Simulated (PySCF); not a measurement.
# The cost of calculations on CH6ClGeP

CH6ClGeP (SMILES [PH2][GeH2][CH2]Cl) has 10 atoms, and is taken here as neutral and with spin multiplicity 1. An NMR calculation at the PBE0/pcSseg-1 level (136 basis functions) finished in 12 s in PySCF, on 1 thread of an Arm Neoverse V2. Every run below took under a minute.

Neighbour distances include: Ge–P 2.30 Å, Ge–C 2.00 Å, C–Cl 1.78 Å, Ge–H 1.51 to 1.52 Å. NMR calculations, run with PySCF 2.14.0 (with in-house routines). Settings: density fitting. Hardware for each run: 1 thread of an Arm Neoverse V2.

| Method | Basis | Mean C shielding (ppm) | Mean H shielding (ppm) | HOMO–LUMO gap (eV) | Wall time | Notes |
| --- | --- | --- | --- | --- | --- | --- |
| B97-2 | def2-SVPD (157 functions) | 158.4 | 28.75 | 7.42 | 12 s | continuum solvent, tetrahydrofuran |
| PBE0 | pcSseg-1 (136 functions) | 150.8 | 28.75 | 7.93 | 12 s | also field gradients |

No ratio is drawn from the two times, since the runs differ in settings.

Times are wall-clock times, each measured once on a host shared with other jobs, which makes it rough. Results belong to these settings; their convergence is not shown here.
